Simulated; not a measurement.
# How long does B2PLYP take for C8H7F13O3Si?

C8H7F13O3Si has 32 atoms, and is taken here with a charge of +1 and with spin multiplicity 2. A run at the B2PLYP/def2-TZVP level (823 basis functions) finished in 25 s, on one NVIDIA H100 GPU and 2 threads of an AMD EPYC 7R13 (Zen 3), building on an earlier run. Every run below took under a minute.

Neighbour distances include: Si–O 1.67 to 1.68 Å, Si–C 1.89 Å, C–F 1.34 to 1.38 Å, C–C 1.52 to 1.57 Å. Single points, run with an electronic-structure code. Settings: def2-TZVP (823 functions); unrestricted; no search from other starts; density fitting. Hardware for each run: one NVIDIA H100 GPU and 2 threads of an AMD EPYC 7R13 (Zen 3).

| Method | Energy (hartree) | Wall time | Notes |
| --- | --- | --- | --- |
| PBE-D4 | −2120.86757 | 17 s | started from an earlier run |
| PBE0-D4 | −2120.85964 | 24 s |  |
| B2PLYP | −2121.55199 | 25 s | 29 frozen orbitals; started from an earlier run |

No ratio to PBE-D4 is drawn for PBE0-D4 or B2PLYP, because of different settings or a start from an earlier run.

The B2PLYP run was launched with `dft run in.yaml --threads 2 --pin off --events-out ev --progress --plain --max-ram 32768MiB --backend cuda --devices 0, --max-vram 18GiB`.

Times are wall-clock times, each measured once on a host shared with other jobs, which makes it rough. Other jobs may have used the GPU too. The times of the program are those of a development build of December 2026. The results hold for the settings shown, and need not be converged.
